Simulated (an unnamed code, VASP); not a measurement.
# LuTl2N3: PBEsol and r²SCAN

The system is a crystal of composition LuTl2N3. A relaxation of cell and atoms at the r²SCAN+rVV10 level (6 atoms, 12×12×4 k mesh) finished in 1.8 min in the unnamed code, on 2 threads of an AMD EPYC 7R13 (Zen 3).

Starting cell: 6 atoms, space group P3m1, edges of 3.657, 3.657 and 8.812 Å, angles of 90°, 90° and 120°, 17.01 Å³ per atom. Relaxation of cell and atoms, computed with the unnamed code. Further output: fields on a grid. Settings: plane waves to 500 eV with PAW; a 12×12×4 k mesh; no spin polarisation. r²SCAN+rVV10 took 1.8 min on 2 threads of an AMD EPYC 7R13 (Zen 3). Result: relaxed volume 17.06 Å³/atom, no gap.

The cell is the same as at the start above. Single point with forces and stress, run with VASP 6.6.1. Settings: plane waves to 600 eV with PAW (Lu, N, Tl_d); a 6×6×2 k mesh; no spin polarisation; PBEsol. Result: no gap, pressure 0.2 GPa, largest force 0.043 eV/Å.

The r²SCAN+rVV10 run was launched with `dft run input.yaml --threads 2 --pin off --max-ram 29491MiB --backend cpu --events-out ev --progress --plain --runs-dir out`.

Times are wall-clock times, each measured once on a shared host, where other jobs can slow it. The unnamed code was a development build of December 2026, and later builds may differ in speed. The results hold for the settings shown, and need not be converged.
